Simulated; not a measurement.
# What PBEsol and HSE06 cost for B32As31

The system is a supercell of composition B32As31 with a charge of +2 per cell. A run at the HSE06 level (63 atoms, 1×1×1 shifted k mesh) finished in 72 s, on one NVIDIA GB300 GPU and 8 threads of an Arm Neoverse V2.

Cell: 63 atoms, edges of 9.536 Å, angles of 90°, 13.76 Å³ per atom. Single point with forces, populations and analysis of states, computed with an electronic-structure code. Settings: plane waves to 420 eV with PAW; a 1×1×1 shifted k mesh; spin-polarised; symmetry off. HSE06 took 72 s on one NVIDIA GB300 GPU and 8 threads of an Arm Neoverse V2. Result: largest force 0.984 eV/Å.

At one k point in this cell, the results of HSE06 may be off. The forces show that the atoms are well away from equilibrium.

Starting cell: 63 atoms, edges of 9.536 Å, angles of 90°, 13.76 Å³ per atom. Its atoms' positions may differ from those above. Relaxation of the atoms, run with an electronic-structure code. Further output: populations. Settings: plane waves to 420 eV with PAW; a 1×1×1 shifted k mesh; spin-polarised; symmetry off. PBEsol took 9.2 s on one NVIDIA GB300 GPU and 8 threads of an Arm Neoverse V2. Result: gap 0.05 eV, net moment 0.86 μB.

The HSE06 run was launched with `dft run in.yaml --threads 8 --pin off --max-ram 118750MiB --runs-dir r --events-out ev --progress --plain --backend cuda --devices 0,`.

Times are wall-clock times, each measured once on a host shared with other jobs, which makes it rough. Other jobs may have used the GPU too. The program was a development build of December 2026, and later builds may differ in speed. With spin, its times can include a search for a lower state. Gaps lie between the cell's highest filled and lowest empty level on the k mesh. The results hold for the settings shown, and need not be converged.
